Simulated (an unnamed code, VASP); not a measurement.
# Timings for B2C62: PBE, HSE06 and more

The system is a supercell of composition B2C62.

Cell: 64 atoms, edges of 7.108 Å, angles of 90°, 5.61 Å³ per atom. Single points with forces and populations, run with the unnamed code. Settings: no spin polarisation. Each run used one NVIDIA H100 GPU and 2 threads of an AMD EPYC 7R13 (Zen 3).

| Method | Basis | k mesh | Gap (eV) | Largest force (eV/Å) | Wall time | Notes |
| --- | --- | --- | --- | --- | --- | --- |
| PBE | PAW, 420 eV | 1×1×1 shifted | 1.12 | 0.094 | 3.0 s | symmetry off; also analysis of states |
| PBEsol | PAW, 420 eV | 2×2×2 shifted | 1.17 | 0.710 | 2.7 s | also stress |
| r²SCAN | PAW, 500 eV | 1×1×1 shifted | 1.34 | 0.269 | 4.1 s | symmetry off; also analysis of states |

No ratio to PBE is drawn for r²SCAN, since the runs differ in settings.

The cell is the same as above. Single points with forces and stress, computed with VASP 6.6.1. Settings: plane waves to 520 eV with PAW (B, C); no spin polarisation.

| Method | k mesh | Gap (eV) | Pressure (GPa) | Largest force (eV/Å) | Notes |
| --- | --- | --- | --- | --- | --- |
| PBEsol | 2×2×2 shifted | 1.17 | 6.4 | 0.727 | also fields on a grid |
| HSE06 | 1×1×1 shifted | 2.25 | 2.6 | 0.514 | PRECFOCK = Fast; symmetry off |

The forces show that the atoms are well away from equilibrium.

Another structure of this composition, at the start: 64 atoms, edges of 7.120 Å, angles of 90°, 5.64 Å³ per atom. Relaxation of the atoms and part of the cell, run with the unnamed code. Settings: plane waves to 500 eV with PAW; a 4×4×4 k mesh; no spin polarisation. r²SCAN took 6.0 min on 8 threads of an Intel Xeon Platinum 8375C (Ice Lake). Result: relaxed volume 5.70 Å³/atom, no gap.

Each step of the HSE06 run was launched with `mpirun -np 1 vasp_std > vasp.out`.

Times are wall-clock times, each measured once on a shared host, where other jobs can slow it. Other jobs may have used the GPU too. The unnamed code was a development build of December 2026, and later builds may differ in speed. Gaps lie between the cell's highest filled and lowest empty level on the k mesh. The 1×1×1 mesh is coarse, and a denser one would cost more. The results hold for the settings shown, and need not be converged.
